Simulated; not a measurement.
# How long does PBE0 take for LiSe2F?

LiSe2F has 4 atoms, and is taken here as neutral and with spin multiplicity 1. A run at the PBE0/def2-TZVPD level (171 basis functions) took 17 s, on 1 thread of an Arm Neoverse V1. Every run below took under a minute.

Neighbour distances: Se–Se 2.16 Å, Li–Se 2.71 Å, Li–F 1.52 Å. Single points, run with an electronic-structure code. Each run used 1 thread of an Arm Neoverse V1.
- r²SCAN-D4 (def2-SVP, 87 functions; no search from other starts): 5.4 s; energy −4909.78048 hartree
- HF (STO-3G, 46 functions): 1.3 s; energy −4852.49258 hartree

No cost ratio is given, since the runs differ in settings.

Another geometry was used too. Neighbour distances: Se–Se 2.21 Å, Li–Se 2.58 to 2.86 Å, Li–F 1.61 Å. Single point, computed with an electronic-structure code. Settings: def2-TZVPD (171 functions). PBE0 took 17 s on 1 thread of an Arm Neoverse V1. Result: energy −4909.88948 hartree.

The PBE0/def2-TZVPD run was launched with `dft run input.yaml --threads 1 --pin off --max-ram 2610MiB --events-out events.jsonl --progress --plain --runs-dir runs`.

Times are wall-clock times, each measured once on a shared host, where other jobs can slow it. The times of the program are those of a development build of December 2026. Unless noted, its times include a search for a lower state from other starts. The results hold for the settings shown, and need not be converged.
